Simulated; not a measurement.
# The cost of calculations on C2H4ClGeN

C2H4ClGeN (SMILES [CH3][GeH]([Cl])[C]#N) has 9 atoms, and is taken here as neutral and with spin multiplicity 1. A run at the CCSD(T)/def2-TZVPP level (239 basis functions) needed 2.7 min, on 4 threads of an Arm Neoverse V2.

Neighbour distances include: Ge–Cl 2.14 Å, Ge–C 1.93 Å, C–N 1.15 Å, Ge–H 1.53 Å. Single points, run with an electronic-structure code. Hardware for each run: 4 threads of an Arm Neoverse V2.

| Method | Basis | Energy (hartree) | Correlation energy (hartree) | HOMO–LUMO gap (eV) | Dipole (D) | Wall time | Notes |
| --- | --- | --- | --- | --- | --- | --- | --- |
| BLYP-D4 | def2-TZVPP (239 functions) | −2670.70041 | – | 5.83 | – | 1.8 s |  |
| revPBE-D4 | def2-TZVPP (239 functions) | −2670.41647 | – | 5.92 | – | 1.8 s |  |
| B97M-V | def2-TZVPP (239 functions) | −2670.16721 | – | 6.58 | – | 8.0 s |  |
| r²SCAN-D4 | def2-TZVPP (239 functions) | −2670.56365 | – | 6.41 | 4.15 | 4.2 s | also forces |
| HSE06-D4 | def2-TZVPP (239 functions) | −2670.09559 | – | 7.39 | – | 3.0 s |  |
| PBE0-D4 | def2-TZVPP (239 functions) | −2670.11041 | – | 8.17 | – | 2.9 s |  |
| ωB97X-V | def2-TZVPP (239 functions) | −2670.38244 | – | 12.74 | – | 7.0 s |  |
| B2PLYP | def2-TZVPP (239 functions) | −2670.07608 | – | – | – | 5.5 s | 17 frozen orbitals |
| MP2 | def2-QZVPP (450 functions) | −2668.82650 | −1.26624 | – | – | 20 s | 17 frozen orbitals |
| RPA@PBE | def2-TZVPP (239 functions) | −2668.94233 | −1.50905 | – | – | 5.5 s | 17 frozen orbitals |
| CCSD(T) | def2-TZVPP (239 functions) | −2668.52597 | −1.02547 | – | – | 2.7 min | 17 frozen orbitals |

On like hardware and at like settings, B2PLYP/def2-TZVPP took about 3.1 times as long as BLYP-D4/def2-TZVPP, RPA@PBE/def2-TZVPP about 3.1 times and CCSD(T)/def2-TZVPP about 89 times. No ratio to BLYP-D4/def2-TZVPP is drawn for r²SCAN-D4/def2-TZVPP or MP2/def2-QZVPP, since the runs differ in settings.

The CCSD(T)/def2-TZVPP run was launched with `dft run in.yaml --threads 4 --pin off --events-out ev --progress --plain --max-ram 10444MiB`.

Each time is the wall time of a single run on a shared host, where other jobs can slow it. The program was a development build of December 2026, and later builds may differ in speed. Unless noted, its times include a search for a lower state from other starts. The results hold for the settings shown, and need not be converged.
